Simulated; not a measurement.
Mo2B2 at 3 levels of theory: results, times and hardware

Mo2B2 has 4 atoms, and is taken here with a charge of +1 and with spin multiplicity 2. A run at the PBE0-D4/def2-TZVP level (142 basis functions) finished in 8.5 s, on 4 threads of an Arm Neoverse V1, building on an earlier run. Every run below took under a minute.

Neighbour distances: Mo–Mo 2.23 Å, Mo–B 1.98 Å. Single points, run with an electronic-structure code. Settings: def2-TZVP (142 functions); unrestricted; no search from other starts; core potential; started from an earlier run. Each one ran with 4 threads of an Arm Neoverse V1.

Method     Energy (hartree)  Wall time
PBE-D4     −185.69645        7.0 s
r²SCAN-D4  −185.72598        18 s
PBE0-D4    −185.57986        8.5 s

No ratio to PBE-D4 is drawn for r²SCAN-D4 or PBE0-D4, because of a start from an earlier run. ⟨S²⟩ of the unrestricted determinant reaches 1.16, against 0.75 for a pure spin state.

The PBE0-D4 run was launched with:
    dft run in.yaml --threads 4 --pin off --events-out ev --progress --plain --max-ram 3916MiB

Each time is the wall time of a single run on a shared host, where other jobs can slow it. The times of the program are those of a development build of December 2026. Results belong to these settings; their convergence is not shown here.
